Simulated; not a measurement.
What PBE and CCSD(T) cost for GeSiNH6O2Cl

GeSiNH6O2Cl (SMILES [OH][GeH2][NH][SiH](O)Cl) has 12 atoms, and is taken here as neutral and with spin multiplicity 1. A run at the CCSD(T)/def2-TZVPP level (309 basis functions) finished in 4.8 s, on one NVIDIA H100 GPU and 2 threads of an AMD EPYC 7R13 (Zen 3). Every run below took under ten seconds.

Neighbour distances include: Ge–O 1.80 Å, Ge–N 1.82 Å, Si–Cl 2.06 Å, Si–O 1.62 Å. Single points, computed with an electronic-structure code. Each run used one NVIDIA H100 GPU and 2 threads of an AMD EPYC 7R13 (Zen 3).

Method     Basis                       Energy (hartree)  Correlation energy (hartree)  HOMO–LUMO gap (eV)  Dipole (D)  Wall time  Notes
PBE-D4     def2-TZVPP (309 functions)  −3034.93185       –                             5.71                3.92        2.8 s      also forces
r²SCAN-D4  def2-TZVPP (309 functions)  −3035.64549       –                             6.48                4.03        3.0 s      also forces
B3LYP-D4   def2-TZVPP (309 functions)  −3035.90925       –                             7.43                4.07        3.2 s      also forces
PBE0-D4    def2-TZVPP (309 functions)  −3035.05683       –                             7.98                –           2.4 s
ωB97X-V    def2-TZVPP (309 functions)  −3035.43805       –                             12.40               –           3.4 s
B2PLYP     def2-TZVPP (309 functions)  −3035.05395       –                             –                   –           3.3 s      22 frozen orbitals
MP2        def2-QZVPP (580 functions)  −3033.46121       −1.60671                      –                   –           5.0 s      22 frozen orbitals
CCSD(T)    def2-TZVPP (309 functions)  −3033.12436       −1.34442                      –                   –           4.8 s      22 frozen orbitals

No ratio to PBE-D4/def2-TZVPP is drawn for the higher levels, because of different settings or a GPU on a shared host.

The CCSD(T)/def2-TZVPP run was launched with:
    dft run in.yaml --threads 2 --pin off --events-out ev --progress --plain --max-ram 22528MiB --backend cuda --devices 0, --max-vram 18GiB

Each time is the wall time of a single run on a shared host, where other jobs can slow it. Other jobs may have used the GPU too. The program was a development build of December 2026, and later builds may differ in speed. Unless noted, its times include a search for a lower state from other starts. The results hold for the settings shown, and need not be converged.
